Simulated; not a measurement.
# The cost of calculations on Cd8Zn8Te16

The system is an interface cell of composition Cd8Zn8Te16. A run at the HSE06 level (32 atoms, 4×3×1 k mesh) needed 87 s, on one NVIDIA H100 GPU and 4 threads of an AMD EPYC 7R13 (Zen 3).

Cell: 32 atoms, edges of 4.289, 6.066 and 36.733 Å, angles of 90°. Single points with forces, populations and analysis of states, run with an electronic-structure code. Settings: a 4×3×1 k mesh; no spin polarisation. Hardware for each run: one NVIDIA H100 GPU and 4 threads of an AMD EPYC 7R13 (Zen 3).

| Method | Basis | Gap (eV) | Largest force (eV/Å) | Wall time |
| --- | --- | --- | --- | --- |
| r²SCAN | PAW, 500 eV | 1.21 | 0.085 | 8.4 s |
| HSE06 | PAW, 420 eV | 1.59 | 0.049 | 87 s |

No cost ratio is given, since the runs differ in settings.

The HSE06 run was launched with `dft run in.yaml --threads 4 --pin off --max-ram 42750MiB --runs-dir r --events-out ev --progress --plain --backend cuda --devices 0, --max-vram 37GiB`.

Each time is the wall time of a single run on a host shared with other jobs, which makes it rough. Other jobs may have used the GPU too. The program was a development build of December 2026, and later builds may differ in speed. Gaps lie between the cell's highest filled and lowest empty level on the k mesh. The results hold for the settings shown, and need not be converged.
